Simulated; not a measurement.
# What r²SCAN and CCSD(T) cost for C3H4F4Si

C3H4F4Si (SMILES C=C(F)C(F)[SiH](F)F) has 12 atoms, and is taken here as neutral and with spin multiplicity 1. A run at the CCSD(T)/def2-SVP level (136 basis functions) took 23 s, on 4 threads of an Arm Neoverse V2. Every run below took under a minute.

Neighbour distances include: Si–F 1.61 Å, Si–C 1.90 Å, C–F 1.34 to 1.39 Å, C–C 1.33 to 1.50 Å. Single points, computed with an electronic-structure code. Each one ran with 4 threads of an Arm Neoverse V2.

| Method | Basis | Energy (hartree) | Correlation energy (hartree) | Wall time | Notes |
| --- | --- | --- | --- | --- | --- |
| MP2 | def2-TZVPP (315 functions) | −804.54798 | −1.58802 | 6.0 s | 12 frozen orbitals |
| CCSD(T) | def2-SVP (136 functions) | −803.50074 | −1.29397 | 23 s | 12 frozen orbitals |

No ratio is drawn from the two times, since the runs differ in settings.

Another geometry was used too. Neighbour distances include: Si–F 1.59 Å, Si–C 1.92 Å, C–F 1.36 to 1.38 Å, C–C 1.32 to 1.50 Å. Single point, run with an electronic-structure code. Settings: def2-SVP (136 functions); no search from other starts. r²SCAN-D4 took 1.6 s on 4 threads of an Arm Neoverse V2. Result: energy −804.92048 hartree.

The CCSD(T)/def2-SVP run was launched with `dft run input.yaml --threads 4 --pin off --max-ram 7830MiB --events-out events.jsonl --progress --plain --runs-dir runs`.

Each time is the wall time of a single run on a host shared with other jobs, which makes it rough. The program was a development build of December 2026, and later builds may differ in speed. Unless noted, its times include a search for a lower state from other starts. The results hold for the settings shown, and need not be converged.
